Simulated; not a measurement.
# What HF and r²SCAN cost for C3MgO

C3MgO (SMILES [C]=[C]1[C]2[O][Mg-]21) has 5 atoms, and is taken here with a charge of −1 and with spin multiplicity 2. A run at the r²SCAN-D4/def2-SVPD level (104 basis functions) finished in 7.5 s, on 2 threads of an Intel Xeon at 2.5 GHz (Skylake/Cascade Lake).

Neighbour distances: Mg–O 1.99 Å, Mg–C 2.32 to 2.48 Å, C–O 1.29 Å, C–C 1.27 to 1.39 Å. Single points, computed with an electronic-structure code. Settings: unrestricted. Each one ran with 2 threads of an Intel Xeon at 2.5 GHz (Skylake/Cascade Lake).

| Method | Basis | Energy (hartree) | Wall time | Notes |
| --- | --- | --- | --- | --- |
| r²SCAN-D4 | def2-SVPD (104 functions) | −389.18182 | 7.5 s | no search from other starts |
| HF | STO-3G (29 functions) | −382.77271 | 2.6 s |  |

No cost ratio is given, since the runs differ in settings. ⟨S²⟩ of the unrestricted determinant reaches 1.92, against 0.75 for a pure spin state.

The r²SCAN-D4/def2-SVPD run was launched with `dft run input.yaml --threads 2 --pin off --max-ram 4350MiB --events-out events.jsonl --progress --plain --runs-dir runs`.

Each time is the wall time of a single run on a shared host, where other jobs can slow it. The times of the program are those of a development build of December 2026. Unless noted, its times include a search for a lower state from other starts. Results belong to these settings; their convergence is not shown here.
